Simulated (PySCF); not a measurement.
# C8H5NO at 2 levels of theory: results, times and hardware

C8H5NO (SMILES N#Cc1ccccc1C=O) has 15 atoms, and is taken here as neutral and with spin multiplicity 1. An NMR calculation at the PBE0/pcSseg-1 level (195 basis functions) took 2.0 min in PySCF, on 1 thread of an Intel Xeon at 2.5 GHz. Every run below took under five minutes.

Neighbour distances: C–O 1.20 Å, C–N 1.15 Å, C–C 1.38 to 1.47 Å, C–H 1.08 to 1.11 Å. NMR calculation, computed with PySCF 2.14.0 (with in-house routines). Settings: 6-31G* (150 functions); density fitting. OLYP took 25 s on 1 thread of an Arm Neoverse V1. Result: mean C shielding 68.3 ppm, mean H shielding 24.19 ppm, HOMO–LUMO gap 2.86 eV.

Another geometry was used too. Neighbour distances: C–O 1.22 Å, C–N 1.13 Å, C–C 1.35 to 1.52 Å, C–H 1.04 to 1.13 Å. The geometry need not be a minimum. NMR calculation with fields on a grid, run with PySCF 2.14.0 (with in-house routines). Settings: pcSseg-1 (195 functions); density fitting. PBE0 took 2.0 min on 1 thread of an Intel Xeon at 2.5 GHz. Result: mean C shielding 42.8 ppm, mean H shielding 22.96 ppm, HOMO–LUMO gap 5.33 eV.

Times are wall-clock times, each measured once on a host shared with other jobs, which makes it rough. The results hold for the settings shown, and need not be converged.
